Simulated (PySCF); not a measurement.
Timings for C4H11BFO2: ωB97X and PBE0

C4H11BFO2 (SMILES CC(C)C[B-](O)(O)F) has 19 atoms, and is taken here with a charge of −1 and with spin multiplicity 1. An NMR calculation at the PBE0/pcSseg-1 level (191 basis functions) finished in 45 s in PySCF, on 1 thread of an AMD EPYC 7R43 (Zen 3). Every run below took under a minute.

Neighbour distances include: B–F 1.48 Å, B–O 1.45 to 1.48 Å, C–C 1.53 Å, B–C 1.64 Å. NMR calculation, computed with PySCF 2.14.0 (with in-house routines). Settings: pcSseg-1 (191 functions); density fitting. PBE0 took 45 s on 1 thread of an AMD EPYC 7R43 (Zen 3). Result: mean C shielding 153.1 ppm, mean H shielding 30.93 ppm, HOMO–LUMO gap 7.24 eV.

The geometry is the same as above. Single point, computed with PySCF 2.14.0 (with in-house routines). Settings: ma-def2-SVP (199 functions); density fitting; continuum solvent, dichloromethane. ωB97X-D3(BJ) took 22 s on 1 thread of an AMD EPYC 7R43 (Zen 3). Result: energy −434.32942 hartree, HOMO–LUMO gap 10.44 eV.

Times are wall-clock times, each measured once on a host shared with other jobs, which makes it rough. The results hold for the settings shown, and need not be converged.
